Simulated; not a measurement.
# Ga2NH at 13 levels of theory: results, times and hardware

Ga2NH has 4 atoms, and is taken here as neutral and with spin multiplicity 1. A run at the CCSDT(Q)/cc-pVDZ level (73 basis functions) took 21 s, on 1 thread of an Arm Neoverse V1. Every run below took under a minute.

Neighbour distances: Ga–N 1.89 Å, N–H 1.02 Å. Single points, run with an electronic-structure code. Settings: cc-pVDZ (73 functions). Each one ran with 1 thread of an Arm Neoverse V1.

| Method | Energy (hartree) | Correlation energy (hartree) | HOMO–LUMO gap (eV) | Wall time | Notes |
| --- | --- | --- | --- | --- | --- |
| PBE | −3904.38739 | – | 2.79 | 1.8 s |  |
| B97M-V | −3904.27462 | – | – | 10 s |  |
| r²SCAN | −3904.96961 | – | – | 5.5 s |  |
| HF | −3901.50075 | – | – | 6.0 s | unrestricted |
| B3LYP | −3905.13782 | – | – | 3.1 s |  |
| PBE0 | −3904.46004 | – | 4.44 | 3.1 s |  |
| ωB97M-V | −3904.81431 | – | 8.16 | 14 s |  |
| B2PLYP | −3904.15181 | – | – | 4.9 s | 29 frozen orbitals |
| RPA@PBE | −3901.89793 | −0.44623 | – | 4.5 s | 29 frozen orbitals |
| MRCISD+Q(8,8) | −3901.80136 | – | – | 34 s | frozen core |
| CCSD(T) | −3901.80080 | −0.30005 | – | 2.5 s | 29 frozen orbitals |
| BCCD(T) | −3901.80097 | −0.30021 | – | 2.8 s | 29 frozen orbitals |
| CCSDT(Q) | −3901.80256 | −0.30180 | – | 21 s | 29 frozen orbitals |

On like hardware and at like settings, MRCISD+Q(8,8) took about 18 times as long as PBE, CCSD(T) about 1.4 times and CCSDT(Q) about 11 times. CCSDT(Q) lies 1.76 millihartree below CCSD(T).

The CCSDT(Q) run was launched with `dft run in.yaml --threads 1 --pin off --events-out ev --progress --plain --max-ram 2393MiB`.

Times are wall-clock times, each measured once on a host shared with other jobs, which makes it rough. The program was a development build of December 2026, and later builds may differ in speed. Unless noted, its times include a search for a lower state from other starts. The results hold for the settings shown, and need not be converged.
